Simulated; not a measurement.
# C3H8F2Si at 3 levels of theory: results, times and hardware

C3H8F2Si (SMILES CC[Si](C)(F)F) has 14 atoms, and is taken here as neutral and with spin multiplicity 1. A run at the CCSD(T)/def2-SVP level (128 basis functions) took 35 s, on 2 threads of an Intel Xeon at 2.7 GHz. Every run below took under a minute.

Neighbour distances: Si–F 1.62 Å, Si–C 1.85 to 1.86 Å, C–C 1.53 Å, C–H 1.10 Å. Single points, run with an electronic-structure code. Hardware for each run: 2 threads of an Intel Xeon at 2.7 GHz.

| Method | Basis | Energy (hartree) | Correlation energy (hartree) | Wall time | Notes |
| --- | --- | --- | --- | --- | --- |
| MP2 | def2-TZVPP (309 functions) | −607.54050 | −1.14879 | 18 s | 10 frozen orbitals |
| CCSD(T) | def2-SVP (128 functions) | −606.86606 | −0.97422 | 35 s | 10 frozen orbitals |

No ratio is drawn from the two times, since the runs differ in settings.

Another geometry was used too. Neighbour distances: Si–F 1.61 Å, Si–C 1.88 to 1.89 Å, C–C 1.53 Å, C–H 1.09 Å. Single point, computed with an electronic-structure code. Settings: def2-SVP (128 functions); no search from other starts. r²SCAN-D4 took 3.3 s on 2 threads of an Intel Xeon at 2.7 GHz. Result: energy −607.94418 hartree.

The CCSD(T)/def2-SVP run was launched with `dft run input.yaml --threads 2 --pin off --max-ram 4350MiB --events-out events.jsonl --progress --plain --runs-dir runs`.

Each time is the wall time of a single run on a shared host, where other jobs can slow it. The times of the program are those of a development build of December 2026. Unless noted, its times include a search for a lower state from other starts. The results hold for the settings shown, and need not be converged.
